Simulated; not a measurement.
Li8Nb8O23 at 3 levels of theory: results, times and hardware

The system is a supercell of composition Li8Nb8O23 with a charge of +2 per cell. A run at the HSE06 level (39 atoms, 1×1×1 shifted k mesh) finished in 23 s, on 8 threads of an AMD EPYC 7R13 (Zen 3), building on an earlier run. Every run below took under a minute.

Cell: 39 atoms, edges of 5.550, 11.101 and 11.101 Å, angles of 55.7°, 11.18 Å³ per atom. Single points with forces, run with an electronic-structure code. Settings: a 1×1×1 shifted k mesh; no spin polarisation. Hardware for each run: 8 threads of an AMD EPYC 7R13 (Zen 3).

Method  Basis                         Gap (eV)  Largest force (eV/Å)  Wall time  Notes
PBE     PAW (an earlier set), 550 eV  3.36      0.024                 3.8 s
r²SCAN  PAW (an earlier set), 500 eV  3.75      0.197                 4.8 s
HSE06   PAW (an earlier set), 420 eV  4.82      0.561                 23 s       started from an earlier run; also populations and analysis of states

No ratio to PBE is drawn for r²SCAN or HSE06, since the runs differ in settings.

The HSE06 run was launched with:
    dft run input.yaml --threads 8 --pin off --max-ram 19783MiB --backend cpu --events-out ev --progress --plain --runs-dir out

Times are wall-clock times, each measured once on a shared host, where other jobs can slow it. The times of the program are those of a development build of December 2026. Gaps lie between the cell's highest filled and lowest empty level on the k mesh. The 1×1×1 mesh is coarse, and a denser one would cost more. The results hold for the settings shown, and need not be converged.
